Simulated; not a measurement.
# C7H19AlO: results and run times by method

C7H19AlO has 28 atoms, and is taken here as neutral and with spin multiplicity 1. A run at the CCSD(T)/def2-TZVPP level finished in 64 s, on one NVIDIA H100 GPU and 4 threads of an AMD EPYC 7R13 (Zen 3).

Neighbour distances include: Al–O 1.90 Å, Al–C 1.97 to 2.15 Å, C–O 1.40 Å, C–C 1.53 Å. The geometry comes from a search for a transition state. Single points, computed with an electronic-structure code. Settings: def2-TZVPP. Hardware for each run: one NVIDIA H100 GPU and 4 threads of an AMD EPYC 7R13 (Zen 3).

| Method | Energy (hartree) | Dipole (D) | Wall time | Notes |
| --- | --- | --- | --- | --- |
| PBE-D4 | −595.37269 | 1.56 | 4.3 s | also forces |
| r²SCAN-D4 | −595.73916 | 1.63 | 6.3 s | also forces |
| B3LYP-D4 | −596.05138 | 1.66 | 6.9 s | also forces |
| PBE0-D4 | −595.44742 | 1.63 | 4.9 s | also forces |
| ωB97M-V | −595.75446 | 1.69 | 7.1 s | also forces |
| B2PLYP | −595.52673 | – | 7.3 s |  |
| MP2 | −594.62864 | – | 3.6 s |  |
| CCSD(T) | −594.78923 | – | 64 s |  |

No ratio to PBE-D4 is drawn for the higher levels, because of different settings or a GPU on a shared host.

Times are wall-clock times, each measured once on a host shared with other jobs, which makes it rough. Other jobs may have used the GPU too. The times of the program are those of a development build of December 2026. Unless noted, its times include a search for a lower state from other starts. Results belong to these settings; their convergence is not shown here.
